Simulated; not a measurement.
# How long does r²SCAN take for SnICl?

The system is a crystal of composition SnICl. A relaxation of cell and atoms at the r²SCAN+rVV10 level (6 atoms, 6×4×4 k mesh) took 3.8 min, on 2 threads of an Arm Neoverse V2. Every run below took under five minutes.

Starting cell: 6 atoms, space group Pmmn, edges of 4.313, 5.639 and 9.202 Å, angles of 90°, 37.30 Å³ per atom. Relaxation of cell and atoms, run with an electronic-structure code. Settings: plane waves to 500 eV with PAW; a 6×4×4 k mesh; no spin polarisation. r²SCAN+rVV10 took 3.8 min on 2 threads of an Arm Neoverse V2. Result: relaxed volume 35.98 Å³/atom, gap 2.08 eV.

Starting cell: 6 atoms, space group P1, edges of 4.350, 5.681 and 9.224 Å, angles of 91.2°, 88.6° and 89.1°, 37.97 Å³ per atom. Relaxation of cell and atoms, run with an electronic-structure code. Settings: plane waves to 420 eV with PAW; a 4×4×2 k mesh; no spin polarisation. PBEsol took 4.3 min on 2 threads of an Arm Neoverse V2. Result: relaxed volume 30.77 Å³/atom, gap 2.47 eV.

The r²SCAN+rVV10 run was launched with `dft run input.yaml --threads 2 --pin off --max-ram 2211MiB --backend cpu --events-out ev --progress --plain --runs-dir out`.

Each time is the wall time of a single run on a host shared with other jobs, which makes it rough. The times of the program are those of a development build of December 2026. Gaps are read on the k mesh, which can miss the band edges. The results hold for the settings shown, and need not be converged.
